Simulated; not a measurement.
# What PBE and CCSD(T) cost for CH3BFNa

CH3BFNa has 7 atoms, and is taken here as neutral and with spin multiplicity 1. A run at the CCSD(T)/def2-TZVPP level (167 basis functions) finished in 36 s, on 2 threads of an Arm Neoverse V2.

Neighbour distances include: Na–F 2.19 Å, Na–C 2.42 Å, Na–B 2.49 Å, C–F 1.44 Å. Single points, run with an electronic-structure code. Settings: def2-TZVPP (167 functions). Each one ran with 2 threads of an Arm Neoverse V2.
- PBE-D4: 1.6 s; energy −326.64546 hartree
- r²SCAN-D4: 3.1 s; energy −326.83909 hartree
- B3LYP-D4: 2.1 s; energy −326.98087 hartree
- PBE0-D4: 2.0 s; energy −326.66851 hartree, HOMO–LUMO gap 3.85 eV
- ωB97M-V: 7.5 s; energy −326.87528 hartree
- CCSD(T) (4 frozen orbitals): 36 s; energy −326.39263 hartree, correlation energy −0.75981 hartree

On like hardware and at like settings, r²SCAN-D4 took about 1.9 times as long as PBE-D4, ωB97M-V about 4.7 times and CCSD(T) about 22 times.

The CCSD(T) run was launched with `dft run in.yaml --threads 2 --pin off --events-out ev --progress --plain --max-ram 4352MiB`.

Times are wall-clock times, each measured once on a shared host, where other jobs can slow it. The times of the program are those of a development build of December 2026. Unless noted, its times include a search for a lower state from other starts. The results hold for the settings shown, and need not be converged.
